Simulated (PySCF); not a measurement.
# C8H20P at 2 levels of theory: results, times and hardware

C8H20P (SMILES CC[P+](CC)(CC)CC) has 29 atoms, and is taken here with a charge of +1 and with spin multiplicity 1. An NMR calculation at the PBE0/pcSseg-1 level (260 basis functions) needed 67 s in PySCF, on 1 thread of an Arm Neoverse V2.

Neighbour distances: C–P 1.81 Å, C–C 1.52 Å, C–H 1.10 Å. NMR calculations, run with PySCF 2.14.0 (with in-house routines). Settings: pcSseg-1 (260 functions); density fitting. Each run used 1 thread of an Arm Neoverse V2.
- KT2: 85 s; mean C shielding 173.1 ppm, mean H shielding 29.63 ppm, HOMO–LUMO gap 8.07 eV
- PBE0 (also field gradients): 67 s; mean C shielding 175.6 ppm, mean H shielding 29.78 ppm, HOMO–LUMO gap 10.34 eV

No ratio is drawn from the two times, since the runs differ in settings.

Each time is the wall time of a single run on a shared host, where other jobs can slow it. Results belong to these settings; their convergence is not shown here.
